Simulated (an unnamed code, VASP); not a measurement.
# Timings for Sr8ZrTi7O24: HSE06

The system is a periodic cell of composition Sr8ZrTi7O24. A run at the HSE06 level (40 atoms, 1×1×1 k mesh) finished in 6.8 min in VASP, on one NVIDIA H100 GPU and 1 MPI rank on an AMD EPYC 7R13 (Zen 3).

Cell: 40 atoms, space group R3, edges of 7.844 Å, angles of 90°, 12.06 Å³ per atom. Single point with forces and stress, computed with VASP 6.6.1. Settings: plane waves to 520 eV with PAW (O, Sr_sv, Ti_sv, Zr_sv); a 1×1×1 k mesh; no spin polarisation. HSE06 (PRECFOCK = Fast) took 6.8 min on one NVIDIA H100 GPU and 1 MPI rank on an AMD EPYC 7R13 (Zen 3). Result: gap 3.67 eV, pressure 2.4 GPa, largest force 1.938 eV/Å.

The forces show that the atoms are well away from equilibrium. The time of HSE06 includes a first step with PBE, which took 2.0 min. A busy host probably lengthened the run of HSE06.

Starting cell: 40 atoms, space group P1, edges of 7.840 Å, angles of 90°, 12.05 Å³ per atom. Relaxation of the atoms and part of the cell, computed with the unnamed code. Further output: populations. Settings: plane waves to 420 eV with PAW; a 1×1×1 shifted k mesh; no spin polarisation; symmetry off; PBEsol. Result: relaxed volume 12.06 Å³/atom, gap 3.01 eV.

Each step of the HSE06 run was launched with `mpirun -np 1 vasp_gam > vasp.out`.

Times are wall-clock times, each measured once on a host shared with other jobs, which makes it rough. Other jobs may have used the GPU too. The unnamed code was a development build of December 2026. Gaps are read on the k mesh, which can miss the band edges. The 1×1×1 mesh is coarse, and a denser one would cost more. The results hold for the settings shown, and need not be converged.
